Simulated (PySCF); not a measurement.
# C2H2B2Cl2F2 at 5 levels of theory: results, times and hardware

C2H2B2Cl2F2 (SMILES C=C(B(F)F)B(Cl)Cl) has 10 atoms, and is taken here as neutral and with spin multiplicity 1. An NMR calculation at the PBE0/def2-SVP level (130 basis functions) needed 12 s in PySCF, on 1 thread of an Arm Neoverse V1. Every run below took under a minute.

Neighbour distances include: B–Cl 1.75 to 1.76 Å, B–F 1.32 Å, C–C 1.35 Å, B–C 1.56 Å. NMR calculations, run with PySCF 2.14.0 (with in-house routines). Settings: density fitting. Each run used 1 thread of an Arm Neoverse V1.
- BLYP (pcSseg-1, 160 functions): 21 s; mean C shielding 17.8 ppm, mean H shielding 23.90 ppm, HOMO–LUMO gap 4.12 eV
- KT3 (pcSseg-1, 160 functions): 22 s; mean C shielding 37.4 ppm, mean H shielding 23.94 ppm, HOMO–LUMO gap 4.29 eV
- BHandHLYP (pcSseg-1, 160 functions): 14 s; mean C shielding 23.4 ppm, mean H shielding 23.64 ppm, HOMO–LUMO gap 8.41 eV
- CAM-B3LYP (pcSseg-1, 160 functions): 20 s; mean C shielding 20.0 ppm, mean H shielding 23.60 ppm, HOMO–LUMO gap 8.79 eV
- PBE0 (def2-SVP, 130 functions; also field gradients): 12 s; mean C shielding 43.4 ppm, mean H shielding 23.82 ppm, HOMO–LUMO gap 6.37 eV

With matching settings and hardware, CAM-B3LYP/pcSseg-1 took about as long as BLYP/pcSseg-1. No ratio to BLYP/pcSseg-1 is drawn for PBE0/def2-SVP, since the runs differ in settings.

Each time is the wall time of a single run on a host shared with other jobs, which makes it rough. The results hold for the settings shown, and need not be converged.
